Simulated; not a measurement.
# The cost of calculations on GaSiH3OF2

GaSiH3OF2 (SMILES O[SiH](F)[GaH][F]) has 8 atoms, and is taken here as neutral and with spin multiplicity 1. A run at the r²SCAN-D4/def2-SVP level (107 basis functions) took 2.1 s, on 2 threads of an Arm Neoverse V1.

Neighbour distances include: Ga–Si 2.38 Å, Ga–F 1.77 Å, Si–F 1.62 Å, Si–O 1.62 Å. Single points, run with an electronic-structure code. Each one ran with 2 threads of an Arm Neoverse V1.
- r²SCAN-D4 (def2-SVP, 107 functions; no search from other starts): 2.1 s; energy −2490.48654 hartree, HOMO–LUMO gap 4.55 eV
- HF (STO-3G, 45 functions): 0.42 s; energy −2458.16414 hartree

No cost ratio is given, since the runs differ in settings.

The r²SCAN-D4/def2-SVP run was launched with `dft run input.yaml --threads 2 --pin off --max-ram 5220MiB --events-out events.jsonl --progress --plain --runs-dir runs`.

Each time is the wall time of a single run on a shared host, where other jobs can slow it. The program was a development build of December 2026, and later builds may differ in speed. Unless noted, its times include a search for a lower state from other starts. Results belong to these settings; their convergence is not shown here.
